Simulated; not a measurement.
# BPO4: results and run times by method

The system is a crystal of composition BPO4. A relaxation of cell and atoms at the r²SCAN+rVV10 level (6 atoms, 6×6×6 k mesh) took 2.5 min, on 2 threads of an Arm Neoverse V2.

Starting cell: 6 atoms, space group I222, edges of 4.804 Å, angles of 128°, 102.7° and 99.5°, 13.09 Å³ per atom. Relaxation of cell and atoms, computed with an electronic-structure code. Further output: fields on a grid. Settings: plane waves to 500 eV with PAW; a 6×6×6 k mesh; no spin polarisation. r²SCAN+rVV10 took 2.5 min on 2 threads of an Arm Neoverse V2. Result: relaxed volume 11.44 Å³/atom, gap 6.87 eV.

Starting cell: 6 atoms, space group P1, edges of 4.819, 4.892 and 4.867 Å, angles of 128.9°, 102.3° and 99.4°, 13.39 Å³ per atom. Relaxation of cell and atoms, run with an electronic-structure code. Settings: plane waves to 420 eV with PAW; a 6×6×6 k mesh; no spin polarisation. PBEsol took 86 s on 2 threads of an Arm Neoverse V2. Result: relaxed volume 13.17 Å³/atom, gap 6.01 eV.

The r²SCAN+rVV10 run was launched with `dft run input.yaml --threads 2 --pin off --max-ram 2211MiB --backend cpu --events-out ev --progress --plain --runs-dir out`.

Each time is the wall time of a single run on a host shared with other jobs, which makes it rough. The times of the program are those of a development build of December 2026. Gaps are read on the k mesh, which can miss the band edges. The results hold for the settings shown, and need not be converged.
